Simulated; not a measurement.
# What PBEsol and HSE06 cost for SnSi46C48

The system is a supercell of composition SnSi46C48. A run at the HSE06 level (95 atoms, 1×1×1 shifted k mesh) needed 55 s, on one NVIDIA H100 GPU and 4 threads of an AMD EPYC 7R13 (Zen 3). Every run below took under a minute.

Cell: 95 atoms, edges of 9.234, 10.663 and 10.076 Å, angles of 90°, 10.44 Å³ per atom. Single point with forces, populations, fields on a grid and analysis of states, run with an electronic-structure code. Settings: plane waves to 420 eV with PAW; a 1×1×1 shifted k mesh; no spin polarisation; symmetry off. HSE06 took 55 s on one NVIDIA H100 GPU and 4 threads of an AMD EPYC 7R13 (Zen 3). Result: largest force 0.232 eV/Å.

At one k point in this cell, the results of HSE06 may be off.

Starting cell: 95 atoms, edges of 9.234, 10.663 and 10.076 Å, angles of 90°, 10.44 Å³ per atom. Its atoms' positions may differ from those above. Relaxation of the atoms, run with an electronic-structure code. Further output: populations and fields on a grid. Settings: plane waves to 420 eV with PAW; a 1×1×1 shifted k mesh; no spin polarisation; symmetry off. PBEsol took 37 s on one NVIDIA H100 GPU and 4 threads of an AMD EPYC 7R13 (Zen 3). Result: gap 0.15 eV.

The HSE06 run was launched with `dft run in.yaml --threads 4 --pin off --max-ram 61750MiB --runs-dir r --events-out ev --progress --plain --backend cuda --devices 0, --max-vram 37GiB`.

Times are wall-clock times, each measured once on a shared host, where other jobs can slow it. Other jobs may have used the GPU too. The program was a development build of December 2026, and later builds may differ in speed. Gaps lie between the cell's highest filled and lowest empty level on the k mesh. The results hold for the settings shown, and need not be converged.
